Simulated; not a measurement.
# How long does r²SCAN take for HfBr3?

The system is a crystal of composition HfBr3. A relaxation of cell and atoms at the r²SCAN level (8 atoms, 6×6×12 k mesh) took 7.8 min, on 1 thread of a virtual AMD Turin (Zen 5).

Starting cell: 8 atoms, space group P6_3/mmc, edges of 9.987, 9.987 and 3.388 Å, angles of 90°, 90° and 120°, 36.58 Å³ per atom. Relaxations of cell and atoms, run with an electronic-structure code. Settings: a 6×6×12 k mesh; no spin polarisation.

| Method | Basis | Relaxed volume (Å³/atom) | Gap (eV) | Wall time | Hardware | Notes |
| --- | --- | --- | --- | --- | --- | --- |
| PBE | PAW, 420 eV | 43.58 | none | 10 min | 1 thread, Arm Neoverse V1 | also fields on a grid |
| r²SCAN | PAW, 500 eV | 36.71 | none | 7.8 min | 1 thread, virtual AMD Turin (Zen 5) |  |

No ratio is drawn from the two times, since the runs differ in hardware and settings.

The r²SCAN run was launched with `dft run input.yaml --threads 1 --pin off --max-ram 3072MiB --backend cpu --events-out ev --progress --plain --runs-dir out`.

Times are wall-clock times, each measured once on a shared host, where other jobs can slow it. The program was a development build of December 2026, and later builds may differ in speed. Results belong to these settings; their convergence is not shown here.
